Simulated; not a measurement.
# Timings for SnSi2HF: r²SCAN, CCSD(T) and more

SnSi2HF (SMILES F[Si]1=[Sn]=[SiH]1) has 5 atoms, and is taken here as neutral and with spin multiplicity 1. A run at the CCSD(T)/def2-TZVP level (161 basis functions) took 36 s, on 2 threads of an Intel Xeon Platinum 8259CL (Cascade Lake). Every run below took under a minute.

Neighbour distances: Sn–Si 2.55 to 2.61 Å, Si–Si 2.15 Å, Si–F 1.63 Å, Si–H 1.50 Å. Single points, run with an electronic-structure code. Settings: core potential. Each one ran with 2 threads of an Intel Xeon Platinum 8259CL (Cascade Lake).

| Method | Basis | Energy (hartree) | Correlation energy (hartree) | HOMO–LUMO gap (eV) | Dipole (D) | Wall time | Notes |
| --- | --- | --- | --- | --- | --- | --- | --- |
| PBE0 | def2-TZVPD (191 functions) | −893.48665 | – | 3.77 | 1.77 | 6.6 s | also forces |
| CCSD(T) | def2-TZVP (161 functions) | −892.11888 | −0.81718 | – | – | 36 s | 15 frozen orbitals |

No cost ratio is given, since the runs differ in settings.

Another geometry was used too. Neighbour distances: Sn–Si 2.50 to 2.51 Å, Si–Si 2.25 Å, Si–F 1.65 Å, Si–H 1.47 Å. Single point, run with an electronic-structure code. Settings: def2-SVP (81 functions); no search from other starts; core potential. r²SCAN-D4 took 1.4 s on 2 threads of an Intel Xeon Platinum 8259CL (Cascade Lake). Result: energy −893.45819 hartree, HOMO–LUMO gap 2.38 eV.

The CCSD(T)/def2-TZVP run was launched with `dft run input.yaml --threads 2 --pin off --max-ram 4350MiB --events-out events.jsonl --progress --plain --runs-dir runs`.

Times are wall-clock times, each measured once on a host shared with other jobs, which makes it rough. The program was a development build of December 2026, and later builds may differ in speed. Unless noted, its times include a search for a lower state from other starts. The results hold for the settings shown, and need not be converged.
